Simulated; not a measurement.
# CH4NSi: results and run times by method

CH4NSi has 7 atoms, and is taken here as neutral and with spin multiplicity 2. A run at the CCSD(T)/def2-TZVPP level (160 basis functions) needed 72 s, on 2 threads of an Arm Neoverse V1. Every run below took under five minutes.

Neighbour distances include: Si–N 1.61 Å, Si–C 1.78 Å, Si–H 1.49 Å, N–H 1.01 Å. Single points, computed with an electronic-structure code. Settings: def2-TZVPP (160 functions); unrestricted. Hardware for each run: 2 threads of an Arm Neoverse V1.

| Method | Energy (hartree) | Correlation energy (hartree) | Wall time | Notes |
| --- | --- | --- | --- | --- |
| PBE-D4 | −384.45903 | – | 2.9 s |  |
| r²SCAN-D4 | −384.64787 | – | 6.0 s |  |
| B3LYP-D4 | −384.75876 | – | 3.2 s |  |
| PBE0-D4 | −384.48929 | – | 3.3 s |  |
| ωB97M-V | −384.65635 | – | 11 s |  |
| CCSD(T) | −384.07893 | −0.51829 | 72 s | 7 frozen orbitals |

No ratio to PBE-D4 is drawn for the higher levels, because of different settings or searches for a lower state. ⟨S²⟩ of the unrestricted determinant reaches 0.99, against 0.75 for a pure spin state.

The CCSD(T) run was launched with `dft run in.yaml --threads 2 --pin off --events-out ev --progress --plain --max-ram 4352MiB`.

Times are wall-clock times, each measured once on a shared host, where other jobs can slow it. The program was a development build of December 2026, and later builds may differ in speed. Unless noted, its times include a search for a lower state from other starts. The results hold for the settings shown, and need not be converged.
